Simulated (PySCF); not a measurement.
# The cost of calculations on C2H8GaNSi

C2H8GaNSi (SMILES C=[CH][GaH][NH][SiH3]) has 13 atoms, and is taken here as neutral and with spin multiplicity 1. An NMR calculation at the B3LYP/pcSseg-1 level (156 basis functions) finished in 16 s in PySCF, on 1 thread of an Arm Neoverse V1. Every run below took under a minute.

Neighbour distances include: Ga–N 1.84 Å, Ga–C 1.95 Å, Si–N 1.74 Å, C–C 1.34 Å. NMR calculations, run with PySCF 2.14.0 (with in-house routines). Settings: pcSseg-1 (156 functions); density fitting. Each one ran with 1 thread of an Arm Neoverse V1.
- B97-D: 23 s; mean C shielding 35.6 ppm, mean H shielding 26.26 ppm, HOMO–LUMO gap 4.16 eV
- PBE: 23 s; mean C shielding 31.0 ppm, mean H shielding 25.89 ppm, HOMO–LUMO gap 4.08 eV
- B3LYP: 16 s; mean C shielding 28.4 ppm, mean H shielding 26.28 ppm, HOMO–LUMO gap 5.73 eV
- LC-ωPBE: 29 s; mean C shielding 34.4 ppm, mean H shielding 26.27 ppm, HOMO–LUMO gap 11.05 eV
- PBE0: 16 s; mean C shielding 33.9 ppm, mean H shielding 26.11 ppm, HOMO–LUMO gap 6.19 eV

At the same numerical settings on the same kind of machine, PBE0 took about 0.70 times as long as PBE. A ratio under one can come from fewer iterations or a quieter host.

Times are wall-clock times, each measured once on a host shared with other jobs, which makes it rough. The results hold for the settings shown, and need not be converged.
